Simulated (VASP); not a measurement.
How long does r²SCAN take for CaSn2?

The system is a crystal of composition CaSn2. A run at the r²SCAN level (3 atoms, 8×8×8 k mesh) finished in 5.3 min in VASP, with 1 MPI rank on an Intel Xeon.

Starting cell: 3 atoms, space group I4/mmm, edges of 6.112 Å, angles of 141.7°, 141.7° and 55.3°, 29.03 Å³ per atom. Relaxation of cell and atoms, run with VASP 6.6.1. Settings: plane waves to 500 eV with PAW (Ca_sv, Sn_d); a 16×16×16 k mesh; no spin polarisation. PBE took 30 min with 1 MPI rank on an Intel Xeon (Emerald Rapids). Result: relaxed volume 28.99 Å³/atom, no gap.

Another cell: 3 atoms, space group I4/mmm, edges of 4.610, 4.610 and 6.279 Å, angles of 68.5°, 68.5° and 90°, 38.01 Å³ per atom. Single point with forces and stress, computed with VASP 6.6.1. Settings: plane waves to 550 eV with PAW (Ca_sv, Sn_d); an 8×8×8 k mesh; no spin polarisation. r²SCAN took 5.3 min with 1 MPI rank on an Intel Xeon. Result: no gap, pressure −5.0 GPa.

The time of r²SCAN includes a first step with PBE, which took 81 s.

Each step of the r²SCAN run was launched with:
    mpirun -np 1 vasp_std > vasp.out

Times are wall-clock times, each measured once on a host shared with other jobs, which makes it rough. Results belong to these settings; their convergence is not shown here.
